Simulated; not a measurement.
# The cost of calculations on C3H13N3OZr

C3H13N3OZr has 21 atoms, and is taken here as neutral and with spin multiplicity 1. A run at the CCSD(T)/def2-TZVPP level (455 basis functions) took 61 s, on one NVIDIA H100 GPU and 4 threads of an AMD EPYC 7R13 (Zen 3). Every run below took under five minutes.

Neighbour distances include: Zr–O 1.95 Å, Zr–N 2.04 to 2.05 Å, Zr–C 3.13 Å, C–N 1.45 Å. Single points, run with an electronic-structure code. Settings: core potential. Each one ran with one NVIDIA H100 GPU and 4 threads of an AMD EPYC 7R13 (Zen 3).

| Method | Basis | Energy (hartree) | Correlation energy (hartree) | HOMO–LUMO gap (eV) | Dipole (D) | Wall time | Notes |
| --- | --- | --- | --- | --- | --- | --- | --- |
| LDA | def2-TZVPP (455 functions) | −405.84815 | – | 4.29 | – | 4.9 s |  |
| BLYP-D4 | def2-TZVPP (455 functions) | −408.86184 | – | 4.22 | – | 4.4 s |  |
| B97M-V | def2-TZVPP (455 functions) | −408.95033 | – | 4.67 | – | 6.0 s |  |
| r²SCAN-D4 | def2-TZVPP (455 functions) | −408.81432 | – | 4.86 | 0.10 | 4.2 s | also forces |
| HSE06-D4 | def2-TZVPP (455 functions) | −408.54633 | – | 5.50 | – | 5.5 s |  |
| PBE0-D4 | def2-TZVPP (455 functions) | −408.56796 | – | 6.25 | – | 3.9 s |  |
| r²SCAN0-D4 | def2-TZVPP (455 functions) | −408.72787 | – | 6.77 | – | 7.0 s |  |
| B2PLYP | def2-TZVPP (455 functions) | −408.61267 | – | – | – | 7.0 s | 7 frozen orbitals |
| MP2 | def2-QZVPP (870 functions) | −408.16359 | −1.92364 | – | – | 13 s | 7 frozen orbitals |
| RPA@PBE | def2-TZVPP (455 functions) | −408.92994 | −2.81912 | – | – | 6.0 s | 7 frozen orbitals |
| CCSD(T) | def2-TZVPP (455 functions) | −408.11773 | −1.89962 | – | – | 61 s | 7 frozen orbitals |

No ratio to LDA/def2-TZVPP is drawn for the higher levels, because of different settings or a GPU on a shared host.

The CCSD(T)/def2-TZVPP run was launched with `dft run in.yaml --threads 4 --pin off --events-out ev --progress --plain --max-ram 66560MiB --backend cuda --devices 0, --max-vram 37GiB`.

Times are wall-clock times, each measured once on a host shared with other jobs, which makes it rough. Other jobs may have used the GPU too. The program was a development build of December 2026, and later builds may differ in speed. Unless noted, its times include a search for a lower state from other starts. The results hold for the settings shown, and need not be converged.
